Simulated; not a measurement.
# How long does HSE06 take for YSi17N23?

The system is a supercell of composition YSi17N23 with a charge of +2 per cell. A run at the HSE06 level (41 atoms, 1×1×1 shifted k mesh) finished in 26 s, on 8 threads of an Intel Xeon Platinum 8375C (Ice Lake). Every run below took under a minute.

Cell: 41 atoms, edges of 7.663, 7.663 and 8.778 Å, angles of 90°, 90° and 120°, 10.89 Å³ per atom. Single points with forces, run with an electronic-structure code. Settings: no spin polarisation. Each run used 8 threads of an Intel Xeon Platinum 8375C (Ice Lake).
- PBE (plane waves to 420 eV with PAW (an earlier set); 2×2×2 shifted mesh): 5.3 s; gap 3.16 eV, largest force 0.232 eV/Å
- r²SCAN (plane waves to 500 eV with PAW (an earlier set); 1×1×1 shifted mesh): 5.5 s; gap 3.91 eV, largest force 0.339 eV/Å
- HSE06 (plane waves to 420 eV with PAW (an earlier set); 1×1×1 shifted mesh): 26 s; gap 4.81 eV, largest force 0.382 eV/Å

No ratio to PBE is drawn for r²SCAN or HSE06, since the runs differ in settings.

The HSE06 run was launched with `dft run input.yaml --threads 8 --pin off --max-ram 18841MiB --backend cpu --events-out ev --progress --plain --runs-dir out`.

Each time is the wall time of a single run on a host shared with other jobs, which makes it rough. The program was a development build of December 2026, and later builds may differ in speed. Gaps lie between the cell's highest filled and lowest empty level on the k mesh. The 1×1×1 mesh is coarse, and a denser one would cost more. The results hold for the settings shown, and need not be converged.
